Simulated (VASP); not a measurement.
# Timings for BeCl3: PBEsol and r²SCAN

The system is a crystal of composition BeCl3. A run at the r²SCAN level (8 atoms, 5×5×8 k mesh) needed 2.6 min in VASP, with 1 MPI rank on an Intel Xeon 6975P-C (Granite Rapids). Every run below took under ten minutes.

Cell: 8 atoms, space group P6_3/m, edges of 8.132, 8.132 and 2.709 Å, angles of 90°, 90° and 120°, 19.39 Å³ per atom. Single point with forces and stress, computed with VASP 6.6.1. Settings: plane waves to 520 eV with PAW (Be, Cl); a 5×5×8 k mesh; no spin polarisation. r²SCAN took 2.6 min with 1 MPI rank on an Intel Xeon 6975P-C (Granite Rapids). Result: no gap, pressure 4.8 GPa, largest force 0.014 eV/Å.

The time of r²SCAN includes a first step with PBE, which took 38 s.

Another cell: 8 atoms, space group P6_3/m, edges of 6.853, 6.853 and 3.912 Å, angles of 90°, 90° and 120°, 19.89 Å³ per atom. Single point with forces, stress and fields on a grid, computed with VASP 6.6.1. Settings: plane waves to 520 eV with PAW (Be, Cl); a 6×6×9 k mesh; no spin polarisation. PBEsol took 7.0 min with 1 MPI rank on an Intel Xeon Platinum 8259CL (Cascade Lake). Result: no gap, pressure −5.6 GPa, largest force 0.428 eV/Å.

Each step of the r²SCAN run was launched with `mpirun -np 1 vasp_std > vasp.out`.

Times are wall-clock times, each measured once on a host shared with other jobs, which makes it rough. The results hold for the settings shown, and need not be converged.
